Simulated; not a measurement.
# Timings for CH2OS2: PBE, CCSD(T) and more

CH2OS2 has 6 atoms, and is taken here with a charge of +1 and with spin multiplicity 2. A run at the CCSD(T)/def2-TZVPP level (174 basis functions) finished in 3.5 min, on 2 threads of an Arm Neoverse V2.

Neighbour distances include: S–S 2.03 Å, C–S 1.78 Å, C–O 1.19 Å, S–H 1.35 Å. Single points, run with an electronic-structure code. Settings: unrestricted. Each one ran with 2 threads of an Arm Neoverse V2.

| Method | Basis | Energy (hartree) | Correlation energy (hartree) | Wall time | Notes |
| --- | --- | --- | --- | --- | --- |
| PBE-D4 | def2-TZVPP (174 functions) | −910.18727 | – | 6.5 s |  |
| r²SCAN-D4 | def2-TZVPP (174 functions) | −910.52581 | – | 14 s |  |
| B3LYP-D4 | def2-TZVPP (174 functions) | −910.67180 | – | 9.0 s |  |
| PBE0-D4 | def2-TZVPP (174 functions) | −910.22900 | – | 9.0 s |  |
| ωB97M-V | def2-TZVPP (174 functions) | −910.54145 | – | 49 s |  |
| B2PLYP | def2-TZVPP (174 functions) | −910.28932 | – | 23 s | 12 frozen orbitals |
| MP2 | def2-QZVPP (314 functions) | −909.44177 | −0.73037 | 74 s | 12 frozen orbitals |
| CCSD(T) | def2-TZVPP (174 functions) | −909.45466 | −0.77126 | 3.5 min | 12 frozen orbitals |

No ratio to PBE-D4/def2-TZVPP is drawn for the higher levels, because of different settings or searches for a lower state. The T1 diagnostic reaches 0.071, so coupled cluster is less dependable here than usual.

The CCSD(T)/def2-TZVPP run was launched with `dft run in.yaml --threads 2 --pin off --events-out ev --progress --plain --max-ram 4352MiB`.

Each time is the wall time of a single run on a host shared with other jobs, which makes it rough. The program was a development build of December 2026, and later builds may differ in speed. Unless noted, its times include a search for a lower state from other starts. Results belong to these settings; their convergence is not shown here.
